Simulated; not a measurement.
Timings for Nb3Tl: PBE, r²SCAN and more

The system is a crystal of composition Nb3Tl. A relaxation of cell and atoms at the r²SCAN level (8 atoms, 6×6×6 k mesh) needed 39 s, on 2 threads of an Intel Xeon 6975P-C (Granite Rapids). Every run below took under a minute.

Starting cell: 8 atoms, space group Pm-3n, edges of 5.297 Å, angles of 90°, 18.58 Å³ per atom. Relaxations of cell and atoms, run with an electronic-structure code. Settings: a 6×6×6 k mesh; no spin polarisation. Each run used 2 threads of an Intel Xeon 6975P-C (Granite Rapids).

Method  Basis                         Relaxed volume (Å³/atom)  Gap (eV)  Wall time
LDA     PAW (an earlier set), 420 eV  18.00                     none      22 s
PBE     PAW (an earlier set), 420 eV  19.12                     none      23 s
r²SCAN  PAW (an earlier set), 500 eV  18.90                     none      39 s

No ratio to PBE is drawn for r²SCAN, since the runs differ in settings.

The r²SCAN run was launched with:
    dft run input.yaml --threads 2 --pin off --max-ram 5632MiB --backend cpu --events-out ev --progress --plain --runs-dir out

Times are wall-clock times, each measured once on a shared host, where other jobs can slow it. The program was a development build of December 2026, and later builds may differ in speed. Results belong to these settings; their convergence is not shown here.
